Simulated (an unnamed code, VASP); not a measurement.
# The cost of calculations on Tl2GaAs3

The system is a crystal of composition Tl2GaAs3. A run at the r²SCAN level (6 atoms, 6×6×6 k mesh) took 76 min in VASP, with 1 MPI rank on an AMD EPYC (Zen 5).

Starting cell: 6 atoms, space group I-4m2, edges of 9.487 Å, angles of 154.3°, 154.3° and 36.6°, 26.69 Å³ per atom. Relaxation of cell and atoms, computed with the unnamed code. Settings: plane waves to 420 eV with PAW; a 12×12×12 k mesh; no spin polarisation; PBEsol. Result: relaxed volume 27.54 Å³/atom, no gap.

Another cell: 6 atoms, space group I-4m2, edges of 9.520 Å, angles of 154.3°, 154.3° and 36.6°, 26.94 Å³ per atom. Single point with forces and stress, run with VASP 6.6.1. Settings: plane waves to 550 eV with PAW (As, Ga_d, Tl_d); a 6×6×6 k mesh; no spin polarisation. r²SCAN took 76 min with 1 MPI rank on an AMD EPYC (Zen 5). Result: no gap, pressure 2.0 GPa, largest force 0.456 eV/Å.

The time of r²SCAN includes a first step with PBE, which took 15 min.

Each step of the r²SCAN run was launched with `mpirun -np 1 vasp_std > vasp.out`.

Times are wall-clock times, each measured once on a host shared with other jobs, which makes it rough. Results belong to these settings; their convergence is not shown here.
